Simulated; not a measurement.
The cost of calculations on IrHg3N2

The system is a crystal of composition IrHg3N2. A run at the r²SCAN level (6 atoms, 6×6×6 k mesh) finished in 35 s, on 1 thread of an Arm Neoverse V1. Every run below took under five minutes.

Starting cell: 6 atoms, space group P-6m2, edges of 5.274, 5.274 and 5.533 Å, angles of 90°, 90° and 120°, 22.21 Å³ per atom. Relaxation of cell and atoms, run with an electronic-structure code. Settings: plane waves to 420 eV with PAW; a 6×6×6 k mesh; no spin polarisation. PBE took 89 s on 1 thread of an Arm Neoverse V1. Result: relaxed volume 22.53 Å³/atom, no gap.

Another cell: 6 atoms, space group P-6m2, edges of 5.323, 5.323 and 5.508 Å, angles of 90°, 90° and 120°, 22.53 Å³ per atom. Single point with forces and stress, computed with an electronic-structure code. Settings: plane waves to 500 eV with PAW; a 6×6×6 k mesh; no spin polarisation. r²SCAN took 35 s on 1 thread of an Arm Neoverse V1. Result: no gap, pressure −2.6 GPa, largest force 1.254 eV/Å.

The forces show that the atoms are well away from equilibrium.

The r²SCAN run was launched with:
    dft run input.yaml --threads 1 --pin off --max-ram 2560MiB --backend cpu --events-out ev --progress --plain --runs-dir out

Each time is the wall time of a single run on a shared host, where other jobs can slow it. The times of the program are those of a development build of December 2026. Results belong to these settings; their convergence is not shown here.
